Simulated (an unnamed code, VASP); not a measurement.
# Timings for Mg3PbO4: r²SCAN

The system is a crystal of composition Mg3PbO4. A relaxation of cell and atoms at the r²SCAN+rVV10 level (8 atoms, 4×8×4 k mesh) finished in 2.0 h in VASP, with 1 MPI rank on an Intel Xeon (Emerald Rapids).

Starting cell: 8 atoms, space group Pm, edges of 5.506, 3.355 and 6.015 Å, angles of 90°, 92.8° and 90°, 13.87 Å³ per atom. Relaxation of cell and atoms, run with VASP 6.6.1. Settings: plane waves to 660 eV with PAW (Mg, O, Pb_d); a 4×8×4 k mesh; no spin polarisation. r²SCAN+rVV10 took 2.0 h with 1 MPI rank on an Intel Xeon (Emerald Rapids). Result: relaxed volume 13.68 Å³/atom, gap 1.76 eV.

The time of r²SCAN+rVV10 includes a first relaxation with PBE, which took 15 min.

Starting cell: 8 atoms, space group P1, edges of 5.587, 3.345 and 6.088 Å, angles of 88.8°, 93.9° and 91.1°, 14.18 Å³ per atom. Relaxation of cell and atoms, run with the unnamed code. Settings: plane waves to 420 eV with PAW; a 4×6×4 k mesh; no spin polarisation; PBEsol. Result: relaxed volume 13.87 Å³/atom, gap 1.44 eV.

Each step of the r²SCAN+rVV10 run was launched with `mpirun -np 1 vasp_std > vasp.out`.

Each time is the wall time of a single run on a shared host, where other jobs can slow it. Gaps are read on the k mesh, which can miss the band edges. Results belong to these settings; their convergence is not shown here.
